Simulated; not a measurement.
# Timings for C4H9BSSi: r²SCAN, CCSD(T) and more

C4H9BSSi (SMILES BC#CC(C)S[SiH3]) has 16 atoms, and is taken here as neutral and with spin multiplicity 1. A run at the CCSD(T)/def2-SVP level (151 basis functions) needed 32 s, on 4 threads of an Arm Neoverse V1. Every run below took under a minute.

Neighbour distances include: Si–S 2.17 Å, C–S 1.88 Å, C–C 1.23 to 1.53 Å, B–C 1.50 Å. Single points, computed with an electronic-structure code. Each run used 4 threads of an Arm Neoverse V1.

| Method | Basis | Energy (hartree) | Correlation energy (hartree) | Wall time | Notes |
| --- | --- | --- | --- | --- | --- |
| MP2 | def2-TZVPP (365 functions) | −868.94327 | −1.04451 | 12 s | 15 frozen orbitals |
| CCSD(T) | def2-SVP (151 functions) | −868.41691 | −0.95756 | 32 s | 15 frozen orbitals |

No ratio is drawn from the two times, since the runs differ in settings.

Another geometry was used too. Neighbour distances include: Si–S 2.14 Å, C–S 1.86 Å, C–C 1.21 to 1.52 Å, B–C 1.49 Å. Single point, run with an electronic-structure code. Settings: def2-SVP (151 functions); no search from other starts. r²SCAN-D4 took 2.2 s on 4 threads of an Arm Neoverse V1. Result: energy −869.78919 hartree.

The CCSD(T)/def2-SVP run was launched with `dft run input.yaml --threads 4 --pin off --max-ram 7830MiB --events-out events.jsonl --progress --plain --runs-dir runs`.

Times are wall-clock times, each measured once on a shared host, where other jobs can slow it. The program was a development build of December 2026, and later builds may differ in speed. Unless noted, its times include a search for a lower state from other starts. Results belong to these settings; their convergence is not shown here.
